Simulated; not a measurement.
# Timings for C2H4NaO: HF and r²SCAN

C2H4NaO has 8 atoms, and is taken here with a charge of −1 and with spin multiplicity 1. A run at the r²SCAN-D4/def2-SVPD level (113 basis functions) finished in 1.8 s, on 2 threads of an Arm Neoverse V2. Every run below took under ten seconds.

Neighbour distances include: Na–O 2.19 Å, Na–C 2.35 to 2.82 Å, C–O 1.39 to 1.51 Å, C–C 1.47 Å. Single points, run with an electronic-structure code. Each one ran with 2 threads of an Arm Neoverse V2.

| Method | Basis | Energy (hartree) | Wall time | Notes |
| --- | --- | --- | --- | --- |
| r²SCAN-D4 | def2-SVPD (113 functions) | −315.75164 | 1.8 s | no search from other starts |
| HF | STO-3G (28 functions) | −310.51357 | 0.10 s |  |

No ratio is drawn from the two times, since the runs differ in settings.

The r²SCAN-D4/def2-SVPD run was launched with `dft run input.yaml --threads 2 --pin off --max-ram 4350MiB --events-out events.jsonl --progress --plain --runs-dir runs`.

Each time is the wall time of a single run on a shared host, where other jobs can slow it. The times of the program are those of a development build of December 2026. Unless noted, its times include a search for a lower state from other starts. Results belong to these settings; their convergence is not shown here.
